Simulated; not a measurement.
# Timings for Ga63O95Cl: PBE and r²SCAN

The system is a supercell of composition Ga63O95Cl with a charge of −1 per cell. A run at the r²SCAN level (159 atoms, 1×1×1 k mesh) took 6.9 s, on one NVIDIA H100 GPU and 4 threads of an AMD EPYC 7R13 (Zen 3). Every run below took under ten seconds.

Cell: 159 atoms, edges of 12.456, 12.333 and 11.754 Å, angles of 90°, 103.7° and 90°, 11.03 Å³ per atom. Single points with forces, run with an electronic-structure code. Settings: a 1×1×1 k mesh; spin-polarised; total moment held. Hardware for each run: one NVIDIA H100 GPU and 4 threads of an AMD EPYC 7R13 (Zen 3).

| Method | Basis | Gap (eV) | Largest force (eV/Å) | Net moment (μB) | Wall time | Notes |
| --- | --- | --- | --- | --- | --- | --- |
| PBE | PAW (an earlier set), 420 eV | 0.02 | 0.022 | 1.00 | 3.2 s | started from an earlier run |
| r²SCAN | PAW (an earlier set), 500 eV | 0.05 | 0.329 | 1.00 | 6.9 s |  |

No cost ratio is given, since the runs differ in settings.

Times are wall-clock times, each measured once on a host shared with other jobs, which makes it rough. Other jobs may have used the GPU too. The times of the program are those of a development build of December 2026. With spin, its times can include a search for a lower state. Gaps lie between the cell's highest filled and lowest empty level on the k mesh. The results hold for the settings shown, and need not be converged.
